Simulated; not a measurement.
How long does CCSD(T) take for C2H6OSeSi?

C2H6OSeSi (SMILES C[Si]1([SeH])CO1) has 11 atoms, and is taken here as neutral and with spin multiplicity 1. A run at the CCSD(T)/def2-TZVPP level (267 basis functions) took 7.0 min, on 4 threads of an Intel Xeon at 2.5 GHz. Every run below took under ten minutes.

Neighbour distances include: Si–Se 2.26 Å, Si–O 1.65 Å, Si–C 1.80 to 1.85 Å, C–O 1.49 Å. Single points, computed with an electronic-structure code. Each run used 4 threads of an Intel Xeon at 2.5 GHz.

Method     Basis                       Energy (hartree)  Correlation energy (hartree)  HOMO–LUMO gap (eV)  Dipole (D)  Wall time  Notes
PBE-D4     def2-TZVPP (267 functions)  −2845.51082       –                             4.81                1.70        14 s       also forces
r²SCAN-D4  def2-TZVPP (267 functions)  −2846.08163       –                             5.34                1.76        18 s       also forces
B3LYP-D4   def2-TZVPP (267 functions)  −2846.27258       –                             6.41                1.86        23 s       also forces
PBE0-D4    def2-TZVPP (267 functions)  −2845.62469       –                             6.90                –           16 s
ωB97X-V    def2-TZVPP (267 functions)  −2845.88407       –                             11.27               –           32 s
B2PLYP     def2-TZVPP (267 functions)  −2845.57543       –                             –                   –           28 s       17 frozen orbitals
MP2        def2-QZVPP (510 functions)  −2844.35644       −1.32485                      –                   –           67 s       17 frozen orbitals
CCSD(T)    def2-TZVPP (267 functions)  −2844.01472       −1.04702                      –                   –           7.0 min    17 frozen orbitals

With matching settings and hardware, B2PLYP/def2-TZVPP took about 0.87 times as long as ωB97X-V/def2-TZVPP, and CCSD(T)/def2-TZVPP about 13 times. A ratio under one can come from fewer iterations or a quieter host. No ratio to ωB97X-V/def2-TZVPP is drawn for MP2/def2-QZVPP, since the runs differ in settings.

The CCSD(T)/def2-TZVPP run was launched with:
    dft run in.yaml --threads 4 --pin off --events-out ev --progress --plain --max-ram 10444MiB

Times are wall-clock times, each measured once on a shared host, where other jobs can slow it. The times of the program are those of a development build of December 2026. Unless noted, its times include a search for a lower state from other starts. Results belong to these settings; their convergence is not shown here.
